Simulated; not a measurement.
The cost of calculations on Bi2O2IBr

The system is a crystal of composition Bi2O2IBr. A run at the HSE06 level (12 atoms, 4×4×2 k mesh) finished in 20 min, on 4 threads of an Intel Xeon at 2.5 GHz (Skylake/Cascade Lake).

Cell: 12 atoms, space group Pmma, edges of 5.562, 5.556 and 9.178 Å, angles of 90°, 23.64 Å³ per atom. Single points with bands on a path, computed with an electronic-structure code. Settings: no spin polarisation. Each one ran with 4 threads of an Intel Xeon at 2.5 GHz (Skylake/Cascade Lake).

Method  Basis        k mesh  Gap (eV)  Pressure (GPa)  Largest force (eV/Å)  Wall time  Notes
PBEsol  PAW, 420 eV  4×4×2   1.97      0.0             0.002                 40 s       also forces and stress
r²SCAN  PAW, 500 eV  6×6×4   2.37      1.3             0.135                 2.5 min    also forces and stress
HSE06   PAW, 420 eV  4×4×2   2.87      –               –                     20 min

No ratio to PBEsol is drawn for r²SCAN or HSE06, since the runs differ in settings. From PBEsol to HSE06 the gap goes from 1.97 to 2.87 eV.

The HSE06 run was launched with:
    dft run input.yaml --threads 4 --pin off --max-ram 10240MiB --backend cpu --events-out ev --progress --plain --runs-dir out

Each time is the wall time of a single run on a shared host, where other jobs can slow it. The program was a development build of December 2026, and later builds may differ in speed. Gaps are read on the k mesh, which can miss the band edges. Results belong to these settings; their convergence is not shown here.
